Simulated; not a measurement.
W3Se5: results and run times by method

W3Se5 has 8 atoms, and is taken here as neutral and with spin multiplicity 3, which need not be its ground state. A run at the MP2/def2-SVP level (256 basis functions) finished in 2.4 min, on 4 threads of an Arm Neoverse V1, building on an earlier run. Every run below took under five minutes.

Neighbour distances: W–W 2.40 to 2.92 Å, W–Se 2.40 to 2.67 Å. Single points, computed with an electronic-structure code. Settings: def2-SVP (256 functions); unrestricted; no search from other starts; core potential; started from an earlier run. Hardware for each run: 4 threads of an Arm Neoverse V1.

Method     Energy (hartree)  Correlation energy (hartree)  Wall time  Notes
PBE-D4     −12206.28871      –                             37 s
r²SCAN-D4  −12207.99838      –                             88 s
PBE0-D4    −12206.45442      –                             1.7 min
MP2        −12199.30124      −2.25735                      2.4 min    45 frozen orbitals

No ratio to PBE-D4 is drawn for r²SCAN-D4, PBE0-D4 or MP2, because of a start from an earlier run. ⟨S²⟩ of the unrestricted determinant reaches 3.50, against 2.00 for a pure spin state.

The MP2 run was launched with:
    dft run in.yaml --threads 4 --pin off --events-out ev --progress --plain --max-ram 6963MiB

Each time is the wall time of a single run on a shared host, where other jobs can slow it. The program was a development build of December 2026, and later builds may differ in speed. Results belong to these settings; their convergence is not shown here.
